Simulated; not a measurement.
# CH4BeOS: results and run times by method

CH4BeOS has 8 atoms, and is taken here as neutral and with spin multiplicity 1. A run at the r²SCAN-D4/def2-SVP level (75 basis functions) finished in 1.8 s, on 1 thread of an Arm Neoverse V1.

Neighbour distances include: C–S 1.66 Å, Be–S 2.12 Å, C–O 1.25 Å, Be–O 1.62 Å. No bond of normal length joins CH2BeOS, H and H, which come within 0.83 Å. Single points, run with an electronic-structure code. Each run used 1 thread of an Arm Neoverse V1.
- r²SCAN-D4 (def2-SVP, 75 functions; no search from other starts): 1.8 s; energy −528.33245 hartree
- HF (STO-3G, 28 functions): 0.14 s; energy −521.16494 hartree

No cost ratio is given, since the runs differ in settings.

The r²SCAN-D4/def2-SVP run was launched with `dft run input.yaml --threads 1 --pin off --max-ram 2610MiB --events-out events.jsonl --progress --plain --runs-dir runs`.

Times are wall-clock times, each measured once on a host shared with other jobs, which makes it rough. The times of the program are those of a development build of December 2026. Unless noted, its times include a search for a lower state from other starts. Results belong to these settings; their convergence is not shown here.
